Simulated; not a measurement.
# C5H6F2 at 8 levels of theory: results, times and hardware

C5H6F2 has 13 atoms, and is taken here with a charge of +1 and with spin multiplicity 2. A run at the CCSD(T)/def2-TZVPP level (301 basis functions) took 57 s, on one NVIDIA H100 GPU and 2 threads of an AMD EPYC 7R13 (Zen 3). Every run below took under a minute.

Neighbour distances: C–F 1.39 Å, C–C 1.33 to 1.53 Å, C–H 1.08 to 1.09 Å. Single points, run with an electronic-structure code. Settings: unrestricted. Hardware for each run: one NVIDIA H100 GPU and 2 threads of an AMD EPYC 7R13 (Zen 3).

| Method | Basis | Energy (hartree) | Correlation energy (hartree) | Wall time | Notes |
| --- | --- | --- | --- | --- | --- |
| PBE-D4 | def2-TZVPP (301 functions) | −393.16434 | – | 19 s |  |
| r²SCAN-D4 | def2-TZVPP (301 functions) | −393.40294 | – | 14 s |  |
| B3LYP-D4 | def2-TZVPP (301 functions) | −393.61229 | – | 12 s |  |
| PBE0-D4 | def2-TZVPP (301 functions) | −393.17925 | – | 9.0 s |  |
| ωB97M-V | def2-TZVPP (301 functions) | −393.46033 | – | 20 s |  |
| B2PLYP | def2-TZVPP (301 functions) | −393.30616 | – | 10 s | 7 frozen orbitals |
| MP2 | def2-QZVPP (579 functions) | −392.87656 | −1.33918 | 16 s | 7 frozen orbitals |
| CCSD(T) | def2-TZVPP (301 functions) | −392.85677 | −1.33611 | 57 s | 7 frozen orbitals |

No ratio to PBE-D4/def2-TZVPP is drawn for the higher levels, because of different settings or searches for a lower state.

The CCSD(T)/def2-TZVPP run was launched with `dft run in.yaml --threads 2 --pin off --events-out ev --progress --plain --max-ram 32768MiB --backend cuda --devices 0, --max-vram 18GiB`.

Times are wall-clock times, each measured once on a host shared with other jobs, which makes it rough. Other jobs may have used the GPU too. The program was a development build of December 2026, and later builds may differ in speed. Unless noted, its times include a search for a lower state from other starts. The results hold for the settings shown, and need not be converged.
